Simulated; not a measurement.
Timings for Si20AsH28: PBE, RPA@PBE and more

Si20AsH28 has 49 atoms, and is taken here with a charge of −1 and with spin multiplicity 1. A run at the RPA@PBE/def2-SVP level (532 basis functions) finished in 14 s, on one NVIDIA H100 GPU and 2 threads of an AMD EPYC 7R13 (Zen 3), building on an earlier run. Every run below took under a minute.

Neighbour distances: Si–As 2.41 Å, Si–Si 2.35 to 2.37 Å, As–H 1.54 to 1.56 Å, Si–H 1.50 to 1.54 Å. Single points, run with an electronic-structure code. Settings: no search from other starts. Hardware for each run: one NVIDIA H100 GPU and 2 threads of an AMD EPYC 7R13 (Zen 3).

Method            Basis                     Energy (hartree)  Correlation energy (hartree)  HOMO–LUMO gap (eV)  Wall time  Notes
BLYP-D4           def2-SVP (532 functions)  −8040.83237       –                             2.61                3.8 s      density fitting; started from an earlier run
PBE-D4            def2-SVP (532 functions)  −8037.57402       –                             2.52                4.7 s      density fitting; started from an earlier run; also forces
r²SCAN-D4         def2-SVP (532 functions)  −8040.33843       –                             2.76                6.0 s      density fitting; started from an earlier run
HF                6-31G (343 functions)     −8027.94533       –                             8.79                6.0 s
B3LYP-D3(BJ)-ATM  cc-pVDZ (527 functions)   −8043.40330       –                             –                   8.0 s      density fitting; also forces
CAM-B3LYP-D4      def2-SVP (532 functions)  −8040.99591       –                             6.05                7.0 s      density fitting; started from an earlier run
PBE0-D4           def2-SVP (532 functions)  −8038.23050       –                             3.95                4.3 s      density fitting; started from an earlier run
MP2               def2-SVP (532 functions)  −8029.43820       −2.22454                      –                   11 s       109 frozen orbitals; started from an earlier run
RPA@PBE           def2-SVP (532 functions)  −8031.02524       −4.06430                      –                   14 s       109 frozen orbitals; started from an earlier run

No ratio to PBE-D4/def2-SVP is drawn for the higher levels, since the runs differ in settings.

The RPA@PBE/def2-SVP run was launched with:
    dft run in.yaml --threads 2 --pin off --events-out ev --progress --plain --max-ram 20480MiB --backend cuda --devices 0, --max-vram 18GiB

Times are wall-clock times, each measured once on a host shared with other jobs, which makes it rough. Other jobs may have used the GPU too. The program was a development build of December 2026, and later builds may differ in speed. Results belong to these settings; their convergence is not shown here.
